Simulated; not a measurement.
# Timings for C8H4Si: PBE, CCSD(T) and more

C8H4Si has 13 atoms, and is taken here with a charge of +1 and with spin multiplicity 2. A run at the CCSD(T)/def2-TZVPP level (346 basis functions) took 3.8 min, on one NVIDIA H100 GPU and 2 threads of an AMD EPYC 7R13 (Zen 3). Every run below took under five minutes.

Neighbour distances: Si–C 1.82 Å, C–C 1.20 to 1.21 Å, C–H 1.07 Å. Single points, run with an electronic-structure code. Settings: unrestricted. Each one ran with one NVIDIA H100 GPU and 2 threads of an AMD EPYC 7R13 (Zen 3).

| Method | Basis | Energy (hartree) | Correlation energy (hartree) | Wall time | Notes |
| --- | --- | --- | --- | --- | --- |
| PBE-D4 | def2-TZVPP (346 functions) | −595.75655 | – | 37 s |  |
| r²SCAN-D4 | def2-TZVPP (346 functions) | −596.08281 | – | 39 s |  |
| B3LYP-D4 | def2-TZVPP (346 functions) | −596.33606 | – | 32 s |  |
| PBE0-D4 | def2-TZVPP (346 functions) | −595.77747 | – | 21 s |  |
| ωB97M-V | def2-TZVPP (346 functions) | −596.14027 | – | 1.9 min |  |
| B2PLYP | def2-TZVPP (346 functions) | −595.90009 | – | 60 s | 13 frozen orbitals |
| MP2 | def2-QZVPP (646 functions) | −595.11768 | −1.30756 | 3.2 min | 13 frozen orbitals |
| CCSD(T) | def2-TZVPP (346 functions) | −595.13109 | −1.34185 | 3.8 min | 13 frozen orbitals |

No ratio to PBE-D4/def2-TZVPP is drawn for the higher levels, because of different settings or searches for a lower state.

The CCSD(T)/def2-TZVPP run was launched with `dft run in.yaml --threads 2 --pin off --events-out ev --progress --plain --max-ram 22528MiB --backend cuda --devices 0, --max-vram 18GiB`.

Times are wall-clock times, each measured once on a shared host, where other jobs can slow it. Other jobs may have used the GPU too. The program was a development build of December 2026, and later builds may differ in speed. Unless noted, its times include a search for a lower state from other starts. The results hold for the settings shown, and need not be converged.
